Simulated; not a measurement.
# C4H7BGeS at 3 levels of theory: results, times and hardware

C4H7BGeS (SMILES Bc1scc[c]1[GeH3]) has 14 atoms, and is taken here as neutral and with spin multiplicity 1. A run at the CCSD(T)/def2-SVP level (155 basis functions) needed 2.0 min, on 2 threads of an Intel Xeon at 2.5 GHz (Skylake/Cascade Lake). Every run below took under five minutes.

Neighbour distances include: Ge–C 1.96 Å, C–S 1.71 to 1.76 Å, C–C 1.38 to 1.42 Å, B–C 1.52 Å. Single points, computed with an electronic-structure code. Each one ran with 2 threads of an Intel Xeon at 2.5 GHz (Skylake/Cascade Lake).

| Method | Basis | Energy (hartree) | Correlation energy (hartree) | Wall time | Notes |
| --- | --- | --- | --- | --- | --- |
| MP2 | def2-TZVPP (343 functions) | −2654.34616 | −1.17455 | 55 s | 19 frozen orbitals |
| CCSD(T) | def2-SVP (155 functions) | −2653.63688 | −1.06562 | 2.0 min | 19 frozen orbitals |

No cost ratio is given, since the runs differ in settings.

Another geometry was used too. Neighbour distances include: Ge–C 1.94 Å, C–S 1.71 to 1.75 Å, C–C 1.36 to 1.41 Å, B–C 1.52 Å. Single point, computed with an electronic-structure code. Settings: def2-SVP (155 functions); no search from other starts. r²SCAN-D4 took 7.5 s on 2 threads of an Intel Xeon at 2.5 GHz (Skylake/Cascade Lake). Result: energy −2655.99206 hartree, HOMO–LUMO gap 3.85 eV.

The CCSD(T)/def2-SVP run was launched with `dft run input.yaml --threads 2 --pin off --max-ram 5220MiB --events-out events.jsonl --progress --plain --runs-dir runs`.

Each time is the wall time of a single run on a host shared with other jobs, which makes it rough. The times of the program are those of a development build of December 2026. Unless noted, its times include a search for a lower state from other starts. The results hold for the settings shown, and need not be converged.
